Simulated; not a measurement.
# Timings for BH2S: PBE, CCSD(T) and more

BH2S has 4 atoms, and is taken here with a charge of +1 and with spin multiplicity 3, which need not be its ground state. A run at the CCSD(T)/def2-QZVPP level (187 basis functions) finished in 19 s, on 4 threads of an Arm Neoverse V2. Every run below took under a minute.

Neighbour distances: B–S 1.74 Å, S–H 1.35 Å, B–H 1.19 Å. Single points, computed with an electronic-structure code.

| Method | Basis | Energy (hartree) | Correlation energy (hartree) | Wall time | Hardware | Notes |
| --- | --- | --- | --- | --- | --- | --- |
| PBE | cc-pVDZ (42 functions) | −423.55196 | – | 1.9 s | 1 thread, AMD EPYC 7R13 (Zen 3) | unrestricted |
| r²SCAN | cc-pVDZ (42 functions) | −423.72842 | – | 2.9 s | 1 thread, AMD EPYC 7R13 (Zen 3) | unrestricted; also forces |
| HF | cc-pVDZ (42 functions) | −422.97547 | – | 0.30 s | 1 thread, AMD EPYC 7R13 (Zen 3) | unrestricted |
| B3LYP | cc-pVDZ (42 functions) | −423.79405 | – | 0.83 s | 1 thread, AMD EPYC 7R13 (Zen 3) | unrestricted |
| PBE0 | cc-pVDZ (42 functions) | −423.59681 | – | 0.97 s | 1 thread, AMD EPYC 7R13 (Zen 3) | unrestricted; also forces |
| r²SCANh | cc-pVDZ (42 functions) | −423.72749 | – | 1.4 s | 1 thread, AMD EPYC 7R13 (Zen 3) | unrestricted |
| B2PLYP | cc-pVDZ (42 functions) | −423.60304 | – | 1.1 s | 1 thread, AMD EPYC 7R13 (Zen 3) | 6 frozen orbitals; unrestricted |
| RPA@PBE | cc-pVDZ (42 functions) | −423.28502 | −0.32541 | 3.1 s | 1 thread, AMD EPYC 7R13 (Zen 3) | 6 frozen orbitals; unrestricted |
| CCSD(T) | cc-pVDZ (42 functions) | −423.17511 | −0.19964 | 2.4 s | 1 thread, AMD EPYC 7R13 (Zen 3) | 6 frozen orbitals; unrestricted; also forces |
| CCSD(T) | def2-QZVPP (187 functions) | −423.27731 | −0.26906 | 19 s | 4 threads, Arm Neoverse V2 | 6 frozen orbitals; unrestricted |
| CCSDT(Q) | cc-pVDZ (42 functions) | −423.17631 | −0.20085 | 12 s | 1 thread, AMD EPYC 7R13 (Zen 3) | 6 frozen orbitals; unrestricted |
| CCSDTQ | cc-pVDZ (42 functions) | −423.17632 | −0.20577 | 33 s | 1 × NVIDIA H100 + 2 threads, AMD EPYC 7R13 (Zen 3) | 6 frozen orbitals; restricted open-shell |

No ratio to PBE/cc-pVDZ is drawn for the higher levels, because of different hardware or settings or searches for a lower state. CCSDT(Q)/cc-pVDZ lies 1.20 millihartree below CCSD(T)/cc-pVDZ.

The CCSD(T)/def2-QZVPP run was launched with `dft run in.yaml --threads 4 --pin off --events-out ev --progress --plain --max-ram 9574MiB`.

Each time is the wall time of a single run on a shared host, where other jobs can slow it. Other jobs may have used the GPU too. The program was a development build of December 2026, and later builds may differ in speed. Unless noted, its times include a search for a lower state from other starts. Results belong to these settings; their convergence is not shown here.
